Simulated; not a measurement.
# Timings for Ga2Al3Sb5: PBE, r²SCAN and more

The system is a crystal of composition Ga2Al3Sb5. A run at the r²SCAN level (10 atoms, 12×12×12 k mesh) took 19 min, on 4 threads of an Arm Neoverse V1.

Cell: 10 atoms, space group I-4m2, edges of 15.856 Å, angles of 164.1°, 164.1° and 22.6°, 30.09 Å³ per atom. Single points with forces and stress, run with an electronic-structure code. Settings: no spin polarisation. Each one ran with 4 threads of an Arm Neoverse V1.
- LDA (plane waves to 420 eV with PAW; 12×12×12 mesh; also bands on a path, DOS, Bader charges, populations and fields on a grid): 11 min; gap 0.38 eV, pressure −3.2 GPa, largest force 0.094 eV/Å
- PBE (plane waves to 420 eV with PAW; 6×6×6 mesh): 15 s; gap 0.56 eV, pressure 0.0 GPa, largest force 0.001 eV/Å
- r²SCAN (plane waves to 500 eV with PAW; 12×12×12 mesh; also bands on a path, DOS, Bader charges, populations and fields on a grid): 19 min; gap 0.99 eV, pressure −1.5 GPa, largest force 0.061 eV/Å

No ratio to PBE is drawn for r²SCAN, since the runs differ in settings.

The r²SCAN run was launched with `dft run input.yaml --threads 4 --pin off --max-ram 8192MiB --backend cpu --events-out ev --progress --plain --runs-dir out`.

Each time is the wall time of a single run on a host shared with other jobs, which makes it rough. The program was a development build of December 2026, and later builds may differ in speed. Gaps are read on the k mesh, which can miss the band edges. The results hold for the settings shown, and need not be converged.
